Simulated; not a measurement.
# C3H6Br at 2 levels of theory: results, times and hardware

C3H6Br (SMILES C[C+](C)Br) has 10 atoms, and is taken here with a charge of +1 and with spin multiplicity 3, which need not be its ground state. A run at the PBE0/def2-TZVPD level (222 basis functions) took 26 s, on 1 thread of an Arm Neoverse V2.

Neighbour distances: C–Br 1.82 Å, C–C 1.47 Å, C–H 1.09 to 1.11 Å. Single point, computed with an electronic-structure code. Settings: def2-TZVPD (222 functions); unrestricted. PBE0 took 26 s on 1 thread of an Arm Neoverse V2. Result: energy −2691.24979 hartree.

Another geometry was used too. Neighbour distances: C–Br 1.85 Å, C–C 1.45 Å, C–H 1.09 to 1.10 Å. Single point, run with an electronic-structure code. Settings: def2-SVP (104 functions); unrestricted; no search from other starts. r²SCAN-D4 took 6.0 s on 1 thread of an Arm Neoverse V2. Result: energy −2691.16756 hartree.

The PBE0/def2-TZVPD run was launched with `dft run input.yaml --threads 1 --pin off --max-ram 2610MiB --events-out events.jsonl --progress --plain --runs-dir runs`.

Times are wall-clock times, each measured once on a host shared with other jobs, which makes it rough. The program was a development build of December 2026, and later builds may differ in speed. Unless noted, its times include a search for a lower state from other starts. The results hold for the settings shown, and need not be converged.
